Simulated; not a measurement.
# Timings for Cd9Te8: PBE, PBE-QIDH and more

Cd9Te8 has 17 atoms, and is taken here with a charge of +1 and with spin multiplicity 2. A run at the PBE-QIDH/def2-SVP level (487 basis functions) took 29 s, on one NVIDIA H100 GPU and 2 threads of an AMD EPYC 7R13 (Zen 3), building on an earlier run. Every run below took under a minute.

Neighbour distances: Te–Te 2.86 to 3.42 Å, Cd–Te 2.68 to 3.45 Å, Cd–Cd 2.70 to 3.47 Å. Single points, run with an electronic-structure code. Settings: def2-SVP (487 functions); unrestricted; density fitting; core potential; started from an earlier run. Hardware for each run: one NVIDIA H100 GPU and 2 threads of an AMD EPYC 7R13 (Zen 3).
- PBE-D4: 49 s; energy −3654.15255 hartree
- r²SCAN-D4 (no search from other starts): 19 s; energy −3655.45995 hartree
- PBE0-D4 (no search from other starts): 18 s; energy −3654.17303 hartree
- PBE-QIDH (32 frozen orbitals; no search from other starts): 29 s; energy −3650.31400 hartree

No ratio to PBE-D4 is drawn for r²SCAN-D4, PBE0-D4 or PBE-QIDH, since the runs differ in settings.

The PBE-QIDH run was launched with `dft run in.yaml --threads 2 --pin off --events-out ev --progress --plain --max-ram 32768MiB --backend cuda --devices 0, --max-vram 18GiB`.

Each time is the wall time of a single run on a host shared with other jobs, which makes it rough. Other jobs may have used the GPU too. The program was a development build of December 2026, and later builds may differ in speed. Unless noted, its times include a search for a lower state from other starts. The results hold for the settings shown, and need not be converged.
